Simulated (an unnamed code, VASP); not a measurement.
# What PBE and G₀W₀+BSE@PBE cost for BeTe

The system is a crystal of composition BeTe. A run at the G₀W₀+BSE@PBE level (2 atoms, 6×6×6 k mesh) finished in 2.4 min in VASP, with 4 MPI ranks on an AMD EPYC 9R45 (Zen 5).

Cell: 2 atoms, space group F-43m, edges of 3.917 Å, angles of 60°, 21.25 Å³ per atom. Single points, run with VASP 6.6.1. Settings: no spin polarisation.

| Method | Basis | k mesh | Gap (eV) | Lowest direct exciton (eV) | Pressure (GPa) | Correlation energy (eV/atom) | Wall time | Hardware | Notes |
| --- | --- | --- | --- | --- | --- | --- | --- | --- | --- |
| PBE | PAW (Be, Te), 520 eV | 4×4×4 | 1.84 | – | 5.0 | – | 9.9 s | 1 MPI rank, Intel Xeon Platinum 8259CL (Cascade Lake) |  |
| r²SCAN | PAW (Be, Te), 520 eV | 8×8×8 | 2.21 | – | 4.4 | – | 56 s | 1 MPI rank, Intel Xeon Platinum 8259CL (Cascade Lake) |  |
| HF | PAW (Be, Te), 520 eV | 4×4×4 | 7.98 | – | 5.9 | – | 11 min | 1 MPI rank, Intel Xeon 6975P-C (Granite Rapids) | also bands on a path |
| B3LYP | PAW (Be, Te), 520 eV | 4×4×4 | 3.24 | – | 6.2 | – | 3.9 min | 1 MPI rank, AMD EPYC 7R13 (Zen 3) |  |
| HSE06 | PAW (Be, Te), 520 eV | 4×4×4 | 2.52 | – | 3.6 | – | 3.3 min | 1 MPI rank, Intel Xeon Platinum 8259CL (Cascade Lake) |  |
| HSE06 | PAW (Be, Te), 520 eV | 6×6×6 | 2.50 | – | 3.2 | – | 41 min | 1 MPI rank, Intel Xeon Platinum 8259CL (Cascade Lake) | also fields on a grid |
| PBE0 | PAW (Be, Te), 520 eV | 4×4×4 | 3.24 | – | 3.5 | – | 1.8 min | 1 MPI rank, Intel Xeon Platinum 8375C (Ice Lake) | also fields on a grid |
| RPA@PBE | PAW (Be_GW, Te_GW), 250 eV | 3×3×3 | – | – | – | −5.715 | 82 s | 4 MPI ranks, Intel Xeon Platinum 8259CL (Cascade Lake) | response to 167 eV, extrapolated |
| G₀W₀@LDA | PAW (Be_GW, Te_GW), 500 eV | 4×4×4 | 2.66 | – | – | – | 54 s | 4 MPI ranks, Intel Xeon Platinum 8488C (Sapphire Rapids) | 277 bands; screening to 200 eV; PRECFOCK = Fast |
| G₀W₀@PBE | PAW (Be_GW, Te_GW), 500 eV | 4×4×4 | 2.70 | – | – | – | 56 s | 4 MPI ranks, AMD EPYC 9R45 (Zen 5) | 277 bands; screening to 200 eV; PRECFOCK = Fast |
| QSGW@PBE | PAW (Be_GW, Te_GW), 300 eV | 4×4×4 | 3.18 | – | – | – | 3.7 min | 4 MPI ranks, Intel Xeon Platinum 8488C (Sapphire Rapids) | 196 bands; screening to 160 eV; 5 iterations; PRECFOCK = Fast |
| G₀W₀+BSE@PBE | PAW (Be_GW, Te_GW), 250 eV | 6×6×6 | 2.65 | 4.31 | – | – | 2.4 min | 4 MPI ranks, AMD EPYC 9R45 (Zen 5) | 104 bands; screening to 160 eV; BSE over 4 filled and 8 empty bands; PRECFOCK = Fast in GW |

No ratio to PBE is drawn for the higher levels, because of different hardware or settings or possibly different loads on the hosts. The gap is 1.40 eV wider with B3LYP than with PBE. The 2.66 eV of G₀W₀@LDA is a quasiparticle gap; its starting point has 1.74 eV. The exciton of G₀W₀+BSE@PBE is to be compared with that run's direct quasiparticle gap of 4.59 eV. The times of r²SCAN, HF, B3LYP, HSE06 (4×4×4 mesh), HSE06 (6×6×6 mesh) and PBE0 include a first step with PBE, which took 12 s, 3.0 s, 9.8 s, 8.2 s, 18 s and 4.9 s. Of the 2.4 min for G₀W₀+BSE@PBE, the GW step itself took 62 s and the BSE step took 82 s.

The starting cell is the same as above. Relaxations of cell and atoms, computed with the unnamed code. Settings: no spin polarisation.

| Method | Basis | k mesh | Relaxed volume (Å³/atom) | Gap (eV) | Hardware | Notes |
| --- | --- | --- | --- | --- | --- | --- |
| PBE-D4 | PAW, 420 eV | 8×8×8 | 21.86 | 1.94 | 2 threads, Intel Xeon at 2.5 GHz (Skylake/Cascade Lake) |  |
| r²SCAN | PAW, 500 eV | 8×8×8 | 22.63 | 2.37 | 2 threads, Intel Xeon 6975P-C (Granite Rapids) | also fields on a grid |
| HF | PAW, 420 eV | 4×4×4 | 24.15 | 8.20 | 2 threads, Arm Neoverse N1 |  |
| B3LYP | PAW, 420 eV | 4×4×4 | 23.33 | 3.43 | 2 threads, Intel Xeon at 2.7 GHz |  |

No ratio to PBE-D4 is drawn for r²SCAN or B3LYP, since the runs differ in hardware and settings.

Another cell: 2 atoms, space group F-43m, edges of 4.000 Å, angles of 60°, 22.63 Å³ per atom. Single points, run with the unnamed code.

| Method | Basis | k mesh | Gap (eV) | Pressure (GPa) | Hardware | Notes |
| --- | --- | --- | --- | --- | --- | --- |
| PBE | PAW, 420 eV | 6×6×6 | 2.02 | 0.2 | 4 threads, Arm Neoverse V1 | no spin polarisation; also forces, stress and fields on a grid |
| r²SCAN+SOC | fully relativistic PAW, 500 eV | 8×8×8 | 2.09 | 0.0 | 1 × NVIDIA H100 + 2 threads, AMD EPYC 7R13 (Zen 3) | noncollinear spin; also forces, stress and bands on a path |
| HSE06 | PAW, 420 eV | 6×6×6 | 2.69 | −0.8 | 1 × NVIDIA H100 + 2 threads, AMD EPYC 7R13 (Zen 3) | no spin polarisation; also forces, stress, bands on a path and fields on a grid |
| G₀W₀@PBE | PAW, 420 eV | 6×6×6 | 2.94 | – | 1 × NVIDIA H100 + 2 threads, AMD EPYC 7R13 (Zen 3) | 481 empty bands; screening to 260 eV; contour deformation; no spin polarisation |

No ratio to PBE is drawn for r²SCAN+SOC, HSE06 or G₀W₀@PBE, since the runs differ in hardware and settings. The gap is 0.67 eV wider with HSE06 than with PBE. The 2.94 eV of G₀W₀@PBE is a quasiparticle gap; its starting point has 2.02 eV.

Each step of the G₀W₀+BSE@PBE run was launched with `mpirun -np 4 vasp_std > vasp.out`.

Each time is the wall time of a single run on a shared host, where other jobs can slow it. The unnamed code was a development build of December 2026. Gaps are read on the k mesh, which can miss the band edges. The results hold for the settings shown, and need not be converged.
